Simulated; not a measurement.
# Timings for CH6NSi: PBE, CCSD(T) and more

CH6NSi has 9 atoms, and is taken here with a charge of +1 and with spin multiplicity 1. A run at the CCSD(T)/def2-TZVPP level (188 basis functions) took 44 s, on 2 threads of an Arm Neoverse V2. Every run below took under a minute.

Neighbour distances: Si–C 1.64 Å, Si–H 1.48 Å, N–H 1.02 to 1.10 Å, C–H 1.08 Å. No bond of normal length joins CH2Si and NH4, which come within 1.78 Å. Single points, run with an electronic-structure code. Settings: def2-TZVPP (188 functions). Hardware for each run: 2 threads of an Arm Neoverse V2.

| Method | Energy (hartree) | Correlation energy (hartree) | HOMO–LUMO gap (eV) | Wall time | Notes |
| --- | --- | --- | --- | --- | --- |
| PBE-D4 | −385.35512 | – | – | 1.8 s |  |
| r²SCAN-D4 | −385.53583 | – | – | 3.7 s |  |
| B3LYP-D4 | −385.65450 | – | – | 2.8 s |  |
| PBE0-D4 | −385.38120 | – | 4.20 | 2.6 s |  |
| ωB97M-V | −385.53980 | – | – | 9.0 s |  |
| CCSD(T) | −384.98276 | −0.58113 | – | 44 s | 7 frozen orbitals |

At the same numerical settings on the same kind of machine, r²SCAN-D4 took about 2.1 times as long as PBE-D4, ωB97M-V about 5.1 times and CCSD(T) about 25 times.

The CCSD(T) run was launched with `dft run in.yaml --threads 2 --pin off --events-out ev --progress --plain --max-ram 4352MiB`.

Each time is the wall time of a single run on a shared host, where other jobs can slow it. The times of the program are those of a development build of December 2026. Unless noted, its times include a search for a lower state from other starts. The results hold for the settings shown, and need not be converged.
